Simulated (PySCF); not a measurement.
# What OPBE and ωB97X cost for C3H2O2

C3H2O2 (SMILES [CH]=C=C([O-])O) has 7 atoms, and is taken here with a charge of −1 and with spin multiplicity 2. A run at the ωB97X-D3(BJ)/ma-def2-TZVP level (187 basis functions) needed 13 s in PySCF, on 1 thread of an Arm Neoverse V1.

Neighbour distances: C–O 1.25 to 1.40 Å, C–C 1.27 to 1.39 Å, O–H 0.97 Å, C–H 1.10 Å. Single points, computed with PySCF 2.14.0 (with in-house routines). Settings: unrestricted; density fitting. Each one ran with 1 thread of an Arm Neoverse V1.

| Method | Basis | Energy (hartree) | Wall time | Notes |
| --- | --- | --- | --- | --- |
| OPBE | 6-311++G(2d,2p) (155 functions) | −265.96313 | 5.7 s | continuum solvent, water |
| M06 | 6-31G (49 functions) | −265.64904 | 1.9 s |  |
| ωB97X-D3(BJ) | ma-def2-TZVP (187 functions) | −266.08098 | 13 s |  |

No ratio to OPBE/6-311++G(2d,2p) is drawn for M06/6-31G or ωB97X-D3(BJ)/ma-def2-TZVP, since the runs differ in settings. The highest filled level lies above zero in at least one run, where the extra charge is then held only by the finite basis.

Times are wall-clock times, each measured once on a shared host, where other jobs can slow it. Results belong to these settings; their convergence is not shown here.
